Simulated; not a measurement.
MgSi47C48 at 3 levels of theory: results, times and hardware

The system is a supercell of composition MgSi47C48 with a charge of −2 per cell. A run at the HSE06 level (96 atoms, 1×1×1 shifted k mesh) took 18 s, on one NVIDIA H100 GPU and 4 threads of an AMD EPYC 7R13 (Zen 3), building on an earlier run.

Cell: 96 atoms, edges of 10.718, 10.718 and 10.129 Å, angles of 90°, 90° and 120°, 10.50 Å³ per atom. Single points with forces, computed with an electronic-structure code. Settings: a 1×1×1 shifted k mesh; no spin polarisation. Hardware for each run: one NVIDIA H100 GPU and 4 threads of an AMD EPYC 7R13 (Zen 3).

Method  Basis                         Gap (eV)  Largest force (eV/Å)  Wall time  Notes
PBE     PAW (an earlier set), 420 eV  2.48      0.005                 3.5 s      started from an earlier run
r²SCAN  PAW (an earlier set), 500 eV  2.87      0.085                 7.4 s
HSE06   PAW (an earlier set), 420 eV  3.46      0.082                 18 s       started from an earlier run; also populations and analysis of states

No ratio to PBE is drawn for r²SCAN or HSE06, since the runs differ in settings. From PBE to HSE06 the gap goes from 2.48 to 3.46 eV.

Times are wall-clock times, each measured once on a shared host, where other jobs can slow it. Other jobs may have used the GPU too. The program was a development build of December 2026, and later builds may differ in speed. Gaps lie between the cell's highest filled and lowest empty level on the k mesh. Results belong to these settings; their convergence is not shown here.
